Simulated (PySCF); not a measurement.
# How long does PBE0 take for C8H12CeO8?

C8H12CeO8 has 29 atoms, and is taken here as neutral and with spin multiplicity 1. A run at the PBE0 level (314 basis functions) finished in 48 s in PySCF, on 8 threads of an Arm Neoverse V1, building on an earlier run. Every run below took under five minutes.

Neighbour distances include: Ce–O 2.38 to 2.41 Å, Ce–C 2.78 Å, C–O 1.28 to 1.29 Å, C–C 1.50 Å. Single points with forces, computed with PySCF 2.14.0. Settings: Ce lcecp-2-SVP with ECP46, O def2-SVP, C def2-SVP, H def2-SVP (314 functions); density fitting; started from an earlier run. Each run used 8 threads of an Arm Neoverse V1.

| Method | Energy (hartree) | HOMO–LUMO gap (eV) | Dipole (D) | Wall time |
| --- | --- | --- | --- | --- |
| BLYP | −951.86067 | 3.90 | 0.30 | 34 s |
| r²SCAN | −951.67666 | 4.39 | 0.32 | 59 s |
| PBE0 | −951.11929 | 6.41 | 0.31 | 48 s |
| TPSSh | −952.15042 | 5.07 | 0.30 | 74 s |

No ratio to BLYP is drawn for r²SCAN, PBE0 or TPSSh, because of a start from an earlier run.

The PBE0 run was launched with `OMP_NUM_THREADS=8 python run.py`.

Each time is the wall time of a single run on a host shared with other jobs, which makes it rough. The results hold for the settings shown, and need not be converged.
